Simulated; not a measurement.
# How long does r²SCAN take for K2PtBr6?

The system is a crystal of composition K2PtBr6. A relaxation of cell and atoms at the r²SCAN level (9 atoms, 4×4×4 k mesh) needed 2.5 min, on 4 threads of an Intel Xeon at 2.5 GHz (Skylake/Cascade Lake). Every run below took under five minutes.

Starting cell: 9 atoms, space group Fm-3m, edges of 7.474 Å, angles of 60°, 32.80 Å³ per atom. Relaxations of cell and atoms, computed with an electronic-structure code. Settings: a 4×4×4 k mesh; no spin polarisation. Each run used 4 threads of an Intel Xeon at 2.5 GHz (Skylake/Cascade Lake).

| Method | Basis | Relaxed volume (Å³/atom) | Gap (eV) | Wall time | Notes |
| --- | --- | --- | --- | --- | --- |
| LDA | PAW, 420 eV | 27.64 | 0.74 | 48 s |  |
| PBEsol | PAW, 420 eV | 29.91 | 0.98 | 56 s | also fields on a grid |
| r²SCAN | PAW, 500 eV | 31.07 | 1.34 | 2.5 min |  |

No ratio to LDA is drawn for r²SCAN, since the runs differ in settings.

The r²SCAN run was launched with `dft run input.yaml --threads 4 --pin off --max-ram 7372MiB --backend cpu --events-out ev --progress --plain --runs-dir out`.

Each time is the wall time of a single run on a host shared with other jobs, which makes it rough. The program was a development build of December 2026, and later builds may differ in speed. Gaps are read on the k mesh, which can miss the band edges. The results hold for the settings shown, and need not be converged.
